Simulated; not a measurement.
# GaSi2H4O: results and run times by method

GaSi2H4O (SMILES O1[SiH2][Ga][SiH2]1) has 8 atoms, and is taken here as neutral and with spin multiplicity 2. A run at the CCSD(T)/def2-SVP level (102 basis functions) finished in 18 s, on 2 threads of an Arm Neoverse V2.

Neighbour distances: Ga–Si 2.51 Å, Si–O 1.70 Å, Si–H 1.50 Å. Single points, run with an electronic-structure code. Settings: unrestricted. Hardware for each run: 2 threads of an Arm Neoverse V2.
- MP2 (def2-TZVPP, 219 functions; 20 frozen orbitals): 8.7 s; energy −2579.06872 hartree, correlation energy −0.67126 hartree
- CCSD(T) (def2-SVP, 102 functions; 20 frozen orbitals): 18 s; energy −2578.45211 hartree, correlation energy −0.61254 hartree

No ratio is drawn from the two times, since the runs differ in settings.

Another geometry was used too. Neighbour distances: Ga–Si 2.59 to 2.60 Å, Si–O 1.67 Å, Si–H 1.48 to 1.49 Å. Single point, run with an electronic-structure code. Settings: def2-SVP (102 functions); unrestricted; no search from other starts. r²SCAN-D4 took 3.9 s on 2 threads of an Arm Neoverse V2. Result: energy −2580.87937 hartree.

The CCSD(T)/def2-SVP run was launched with `dft run input.yaml --threads 2 --pin off --max-ram 4350MiB --events-out events.jsonl --progress --plain --runs-dir runs`.

Times are wall-clock times, each measured once on a shared host, where other jobs can slow it. The program was a development build of December 2026, and later builds may differ in speed. Unless noted, its times include a search for a lower state from other starts. The results hold for the settings shown, and need not be converged.
